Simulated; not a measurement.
# CAuFO at 4 levels of theory: results, times and hardware

CAuFO has 4 atoms, and is taken here as neutral and with spin multiplicity 3, which need not be its ground state. A run at the B2GP-PLYP/def2-SVPD level (101 basis functions) took 1.6 s, on 4 threads of an Arm Neoverse V2. Every run below took under five minutes.

Neighbour distances: Au–F 1.92 Å, Au–C 1.85 Å, C–O 1.15 Å. Single points, run with an electronic-structure code. Settings: unrestricted; no search from other starts; core potential. Each run used 4 threads of an Arm Neoverse V2.
- PBE-D4 (def2-TZVP, 133 functions; started from an earlier run): 18 s; energy −348.69294 hartree
- r²SCAN-D4 (def2-TZVP, 133 functions; started from an earlier run): 81 s; energy −348.82051 hartree
- PBE0-D4 (def2-TZVP, 133 functions): 7.5 s; energy −348.63005 hartree
- B2GP-PLYP (def2-SVPD, 101 functions; 3 frozen orbitals): 1.6 s; energy −348.11220 hartree

No ratio to PBE-D4/def2-TZVP is drawn for r²SCAN-D4/def2-TZVP, PBE0-D4/def2-TZVP or B2GP-PLYP/def2-SVPD, because of different settings or a start from an earlier run.

The B2GP-PLYP/def2-SVPD run was launched with `dft run in.yaml --threads 4 --pin off --events-out ev --progress --plain --max-ram 3916MiB`.

Times are wall-clock times, each measured once on a shared host, where other jobs can slow it. The times of the program are those of a development build of December 2026. The results hold for the settings shown, and need not be converged.
